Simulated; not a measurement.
The cost of calculations on C2H9BGe

C2H9BGe (SMILES B[CH](C)[GeH3]) has 13 atoms, and is taken here as neutral and with spin multiplicity 1. A run at the CCSD(T)/def2-TZVPP level (267 basis functions) finished in 4.3 min, on 4 threads of an Arm Neoverse V1. Every run below took under five minutes.

Neighbour distances include: Ge–C 2.03 Å, C–C 1.52 Å, B–C 1.52 Å, Ge–H 1.53 to 1.54 Å. Single points, computed with an electronic-structure code. Each one ran with 4 threads of an Arm Neoverse V1.

Method     Basis                       Energy (hartree)  Correlation energy (hartree)  HOMO–LUMO gap (eV)  Dipole (D)  Wall time  Notes
PBE-D4     def2-TZVPP (267 functions)  −2183.01006       –                             5.03                1.30        3.1 s      also forces
r²SCAN-D4  def2-TZVPP (267 functions)  −2183.41030       –                             5.60                1.24        6.5 s      also forces
PBE0-D4    def2-TZVPP (267 functions)  −2183.09338       –                             7.13                –           3.6 s
ωB97M-V    def2-TZVPP (267 functions)  −2183.29460       –                             11.14               1.18        15 s       also forces
ωB97X-V    def2-TZVPP (267 functions)  −2183.27325       –                             11.52               –           9.5 s
B2PLYP     def2-TZVPP (267 functions)  −2183.00884       –                             –                   –           6.5 s      12 frozen orbitals
MP2        def2-QZVPP (530 functions)  −2182.10516       −1.02193                      –                   –           34 s       12 frozen orbitals
CCSD(T)    def2-TZVPP (267 functions)  −2181.84297       −0.80687                      –                   –           4.3 min    12 frozen orbitals

With matching settings and hardware, r²SCAN-D4/def2-TZVPP took about 2.1 times as long as PBE-D4/def2-TZVPP, and ωB97M-V/def2-TZVPP about 4.7 times. No ratio to PBE-D4/def2-TZVPP is drawn for the other higher levels, since the runs differ in settings.

The CCSD(T)/def2-TZVPP run was launched with:
    dft run in.yaml --threads 4 --pin off --events-out ev --progress --plain --max-ram 10444MiB

Each time is the wall time of a single run on a host shared with other jobs, which makes it rough. The times of the program are those of a development build of December 2026. Unless noted, its times include a search for a lower state from other starts. The results hold for the settings shown, and need not be converged.
